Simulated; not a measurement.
# Timings for C2H7GeNO: PBE, CCSD(T) and more

C2H7GeNO (SMILES [CH3][GeH]([NH2])[CH]=O) has 12 atoms, and is taken here as neutral and with spin multiplicity 1. A run at the CCSD(T)/def2-TZVPP level (270 basis functions) took 7.0 min, on 4 threads of an Intel Xeon at 2.5 GHz.

Neighbour distances include: Ge–N 1.84 Å, Ge–C 1.94 to 2.02 Å, C–O 1.20 Å, Ge–H 1.54 Å. Single points, run with an electronic-structure code. Each run used 4 threads of an Intel Xeon at 2.5 GHz.

| Method | Basis | Energy (hartree) | Correlation energy (hartree) | HOMO–LUMO gap (eV) | Dipole (D) | Wall time | Notes |
| --- | --- | --- | --- | --- | --- | --- | --- |
| PBE-D4 | def2-TZVPP (270 functions) | −2286.92524 | – | 2.62 | 1.81 | 6.5 s | also forces |
| r²SCAN-D4 | def2-TZVPP (270 functions) | −2287.36342 | – | 3.08 | 1.87 | 11 s | also forces |
| PBE0-D4 | def2-TZVPP (270 functions) | −2286.98910 | – | 5.14 | – | 8.6 s |  |
| ωB97M-V | def2-TZVPP (270 functions) | −2287.28349 | – | 9.61 | 1.92 | 25 s | also forces |
| ωB97X-V | def2-TZVPP (270 functions) | −2287.23165 | – | 9.83 | – | 17 s |  |
| B2PLYP | def2-TZVPP (270 functions) | −2286.95466 | – | – | – | 15 s | 13 frozen orbitals |
| MP2 | def2-QZVPP (527 functions) | −2285.98313 | −1.35659 | – | – | 72 s | 13 frozen orbitals |
| CCSD(T) | def2-TZVPP (270 functions) | −2285.68609 | −1.11116 | – | – | 7.0 min | 13 frozen orbitals |

At the same numerical settings on the same kind of machine, r²SCAN-D4/def2-TZVPP took about 1.6 times as long as PBE-D4/def2-TZVPP, and ωB97M-V/def2-TZVPP about 3.8 times. No ratio to PBE-D4/def2-TZVPP is drawn for the other higher levels, since the runs differ in settings.

The CCSD(T)/def2-TZVPP run was launched with `dft run in.yaml --threads 4 --pin off --events-out ev --progress --plain --max-ram 10444MiB`.

Each time is the wall time of a single run on a shared host, where other jobs can slow it. The times of the program are those of a development build of December 2026. Unless noted, its times include a search for a lower state from other starts. Results belong to these settings; their convergence is not shown here.
